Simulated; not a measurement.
BPH4: results and run times by method

BPH4 (SMILES B=[PH3]) has 6 atoms, and is taken here as neutral and with spin multiplicity 1. A run at the CCSD(T)/def2-TZVPP level (129 basis functions) needed 19 s, on 1 thread of an Intel Xeon at 2.5 GHz (Skylake/Cascade Lake).

Neighbour distances: B–P 1.81 Å, P–H 1.39 to 1.45 Å, B–H 1.17 Å. Single points, run with an electronic-structure code. Hardware for each run: 1 thread of an Intel Xeon at 2.5 GHz (Skylake/Cascade Lake).

Method     Basis                    Energy (hartree)  Wall time  Notes
r²SCAN-D4  def2-SVP (52 functions)  −368.26857        1.8 s      no search from other starts
HF         STO-3G (18 functions)    −363.36355        0.33 s

No ratio is drawn from the two times, since the runs differ in settings.

Another geometry was used too. Neighbour distances: B–P 1.95 Å, P–H 1.42 to 1.48 Å, B–H 1.22 Å. Single point, run with an electronic-structure code. Settings: def2-TZVPP (129 functions). CCSD(T) (6 frozen orbitals) took 19 s on 1 thread of an Intel Xeon at 2.5 GHz (Skylake/Cascade Lake). Result: energy −367.94265 hartree, correlation energy −0.32365 hartree.

The CCSD(T)/def2-TZVPP run was launched with:
    dft run input.yaml --threads 1 --pin off --max-ram 2610MiB --events-out events.jsonl --progress --plain --runs-dir runs

Times are wall-clock times, each measured once on a shared host, where other jobs can slow it. The program was a development build of December 2026, and later builds may differ in speed. Unless noted, its times include a search for a lower state from other starts. Results belong to these settings; their convergence is not shown here.
